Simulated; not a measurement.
# The cost of calculations on SrLa15O23

The system is a supercell of composition SrLa15O23 with a charge of −1 per cell. A run at the HSE06 level (39 atoms, 1×1×1 shifted k mesh) took 4.1 min, on 8 threads of an Intel Xeon Platinum 8175M (Skylake), building on an earlier run. Every run below took under five minutes.

Cell: 39 atoms, edges of 7.881, 7.881 and 12.376 Å, angles of 90°, 90° and 120°, 17.07 Å³ per atom. Single points with forces, computed with an electronic-structure code. Settings: a 1×1×1 shifted k mesh; spin-polarised; total moment held. Each one ran with 8 threads of an Intel Xeon Platinum 8175M (Skylake).
- PBE (plane waves to 550 eV with PAW (an earlier set)): 19 s; gap 0.22 eV, largest force 0.028 eV/Å, net moment 2.00 μB
- r²SCAN (plane waves to 500 eV with PAW (an earlier set)): 32 s; gap 0.36 eV, largest force 0.112 eV/Å, net moment 2.00 μB
- HSE06 (plane waves to 420 eV with PAW (an earlier set); started from an earlier run; also populations, field gradients and analysis of states): 4.1 min; gap 0.69 eV, largest force 0.282 eV/Å, net moment 2.00 μB

No ratio to PBE is drawn for r²SCAN or HSE06, since the runs differ in settings. At one k point in this cell, the results of HSE06 may be off.

The HSE06 run was launched with `dft run input.yaml --threads 8 --pin off --max-ram 19783MiB --backend cpu --events-out ev --progress --plain --runs-dir out`.

Each time is the wall time of a single run on a shared host, where other jobs can slow it. The program was a development build of December 2026, and later builds may differ in speed. With spin, its times can include a search for a lower state. Gaps lie between the cell's highest filled and lowest empty level on the k mesh. The 1×1×1 mesh is coarse, and a denser one would cost more. Results belong to these settings; their convergence is not shown here.
